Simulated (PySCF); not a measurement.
What KT2 and PBE0 cost for C3H2F2NO3S

C3H2F2NO3S (SMILES N#CC(C(F)F)S(=O)(=O)[O-]) has 12 atoms, and is taken here with a charge of −1 and with spin multiplicity 1. An NMR calculation at the PBE0/pcSseg-1 level (187 basis functions) finished in 37 s in PySCF, on 1 thread of an Arm Neoverse V1.

Neighbour distances include: S–O 1.44 to 1.46 Å, C–S 1.90 Å, C–F 1.35 to 1.38 Å, C–N 1.15 Å. NMR calculations with field gradients, computed with PySCF 2.14.0 (with in-house routines). Settings: pcSseg-1 (187 functions); density fitting. Each one ran with 1 thread of an Arm Neoverse V1.

Method  Mean C shielding (ppm)  Mean H shielding (ppm)  HOMO–LUMO gap (eV)  Wall time  Notes
KT2     87.9                    26.32                   4.65                46 s       also a triplet excitation
PBE0    85.6                    26.57                   7.15                37 s       also fields on a grid

No cost ratio is given, since the runs differ in settings.

Each time is the wall time of a single run on a shared host, where other jobs can slow it. Results belong to these settings; their convergence is not shown here.
